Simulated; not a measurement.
# BSi2NH7F: results and run times by method

BSi2NH7F (SMILES B[SiH2][SiH](N)F) has 12 atoms, and is taken here as neutral and with spin multiplicity 3, which need not be its ground state. A run at the r²SCANh/def2-mTZVP level (122 basis functions) took 75 s, on 4 threads of an Intel Xeon Platinum 8488C (Sapphire Rapids). Every run below took under five minutes.

Neighbour distances include: Si–Si 2.36 Å, Si–F 1.61 Å, Si–N 1.70 Å, B–Si 1.99 Å. Single points, run with an electronic-structure code. Settings: unrestricted. Each one ran with 4 threads of an Intel Xeon Platinum 8488C (Sapphire Rapids).

| Method | Basis | Energy (hartree) | Dipole (D) | Wall time | Notes |
| --- | --- | --- | --- | --- | --- |
| r²SCAN-D4 | cc-pVTZ (256 functions) | −762.54052 | 3.23 | 48 s | also forces |
| r²SCANh | def2-mTZVP (122 functions) | −762.48830 | – | 75 s |  |

No cost ratio is given, since the runs differ in settings.

The r²SCANh/def2-mTZVP run was launched with `dft run in.yaml --threads 4 --pin off --events-out ev --progress --plain --max-ram 10444MiB`.

Times are wall-clock times, each measured once on a host shared with other jobs, which makes it rough. The program was a development build of December 2026, and later builds may differ in speed. Unless noted, its times include a search for a lower state from other starts. The results hold for the settings shown, and need not be converged.
